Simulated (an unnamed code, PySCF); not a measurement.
# How long does CCSD(T) take for C5H7BN2?

C5H7BN2 (SMILES C=C([BH2-][N+]#CC)C#N) has 15 atoms, and is taken here as neutral and with spin multiplicity 1. A run at the CCSD(T)/def2-SVP level (147 basis functions) needed 28 s in the unnamed code, on 4 threads of an Arm Neoverse V2.

Neighbour distances include: C–N 1.15 to 1.16 Å, C–C 1.34 to 1.44 Å, B–N 1.54 Å, B–C 1.63 Å. Single points, computed with the unnamed code. Hardware for each run: 4 threads of an Arm Neoverse V2.
- MP2 (def2-TZVPP, 346 functions; 8 frozen orbitals): 8.1 s; energy −328.37050 hartree, correlation energy −1.28961 hartree
- CCSD(T) (def2-SVP, 147 functions; 8 frozen orbitals): 28 s; energy −327.87572 hartree, correlation energy −1.16446 hartree

No cost ratio is given, since the runs differ in settings.

Another geometry was used too. Neighbour distances include: C–N 1.15 Å, C–C 1.33 to 1.43 Å, B–N 1.48 Å, B–C 1.64 Å. NMR calculation with field gradients and fields on a grid, computed with PySCF 2.14.0 (with in-house routines). Settings: pcSseg-1 (171 functions); density fitting; PBE0. Result: mean C shielding 79.9 ppm, mean H shielding 28.06 ppm, HOMO–LUMO gap 6.22 eV.

Another geometry was used too. Neighbour distances include: C–N 1.15 Å, C–C 1.33 to 1.43 Å, B–N 1.47 Å, B–C 1.63 Å. Single point, run with the unnamed code. Settings: def2-SVP (147 functions); no search from other starts. r²SCAN-D4 took 1.7 s on 4 threads of an Arm Neoverse V2. Result: energy −328.59613 hartree.

The CCSD(T)/def2-SVP run was launched with `dft run input.yaml --threads 4 --pin off --max-ram 7830MiB --events-out events.jsonl --progress --plain --runs-dir runs`.

Times are wall-clock times, each measured once on a shared host, where other jobs can slow it. The unnamed code was a development build of December 2026, and later builds may differ in speed. Unless noted, its times include a search for a lower state from other starts. Results belong to these settings; their convergence is not shown here.
